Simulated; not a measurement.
# Timings for C2H6FNSi: B2PLYP and CCSD

C2H6FNSi has 11 atoms, and is taken here with a charge of −1 and with spin multiplicity 2. A run at the CCSD/def2-mTZVP level (116 basis functions) needed 5.1 min, on 4 threads of an Arm Neoverse V1.

Neighbour distances include: Si–C 1.89 Å, C–F 1.37 Å, C–N 1.24 to 1.44 Å, Si–H 1.48 Å. Single point with forces, computed with an electronic-structure code. Settings: cc-pVDZ (104 functions); unrestricted; density fitting. B2PLYP (9 frozen orbitals) took 6.0 s on 4 threads of an Arm Neoverse V1. Result: energy −523.46340 hartree.

Another geometry was used too. Neighbour distances include: Si–C 1.94 Å, C–F 1.29 Å, C–N 1.15 to 1.40 Å, Si–H 1.51 to 1.57 Å. The geometry need not be a minimum. Single point, computed with an electronic-structure code. Settings: def2-mTZVP (116 functions); unrestricted. CCSD (no frozen orbitals) took 5.1 min on 4 threads of an Arm Neoverse V1. Result: energy −522.81788 hartree, correlation energy −0.85568 hartree.

The CCSD/def2-mTZVP run was launched with `dft run in.yaml --threads 4 --pin off --events-out ev --progress --plain --max-ram 10444MiB`.

Each time is the wall time of a single run on a host shared with other jobs, which makes it rough. The times of the program are those of a development build of December 2026. Unless noted, its times include a search for a lower state from other starts. Results belong to these settings; their convergence is not shown here.
